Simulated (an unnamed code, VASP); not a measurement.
Timings for La15GaO23: PBE, HSE06 and more

The system is a supercell of composition La15GaO23. A run at the HSE06 level (39 atoms, 1×1×1 shifted k mesh) needed 1.7 min in the unnamed code, on 8 threads of an Intel Xeon Platinum 8488C (Sapphire Rapids).

Cell: 39 atoms, edges of 7.881, 7.881 and 12.376 Å, angles of 90°, 90° and 120°, 17.07 Å³ per atom. Single points with forces, run with the unnamed code. Settings: no spin polarisation. Each one ran with 8 threads of an Intel Xeon Platinum 8488C (Sapphire Rapids).

Method  Basis                         k mesh         Gap (eV)  Largest force (eV/Å)  Wall time
LDA     PAW (an earlier set), 420 eV  1×1×1 shifted  1.82      0.289                 12 s
PBE     PAW (an earlier set), 420 eV  2×2×2 shifted  1.79      0.181                 15 s
r²SCAN  PAW (an earlier set), 500 eV  1×1×1 shifted  2.10      0.263                 11 s
HSE06   PAW (an earlier set), 420 eV  1×1×1 shifted  2.76      0.248                 1.7 min

No ratio to PBE is drawn for r²SCAN or HSE06, since the runs differ in settings. The gap is 0.94 eV wider with HSE06 than with LDA.

Cell: 39 atoms, edges of 7.881, 7.881 and 12.376 Å, angles of 90°, 90° and 120°, 17.07 Å³ per atom. Its atoms' positions may differ from those above. Single point with forces, stress and fields on a grid, run with VASP 6.6.1. Settings: plane waves to 580 eV with PAW (Ga_d, La, O); a 1×1×1 k mesh; no spin polarisation; r²SCANh (PRECFOCK = Fast). Result: gap 2.63 eV, pressure −2.7 GPa, largest force 0.276 eV/Å.

The HSE06 run was launched with:
    dft run input.yaml --threads 8 --pin off --max-ram 19783MiB --backend cpu --events-out ev --progress --plain --runs-dir out

Each time is the wall time of a single run on a shared host, where other jobs can slow it. The times of the unnamed code are those of a development build of December 2026. Gaps lie between the cell's highest filled and lowest empty level on the k mesh. The 1×1×1 mesh is coarse, and a denser one would cost more. Results belong to these settings; their convergence is not shown here.
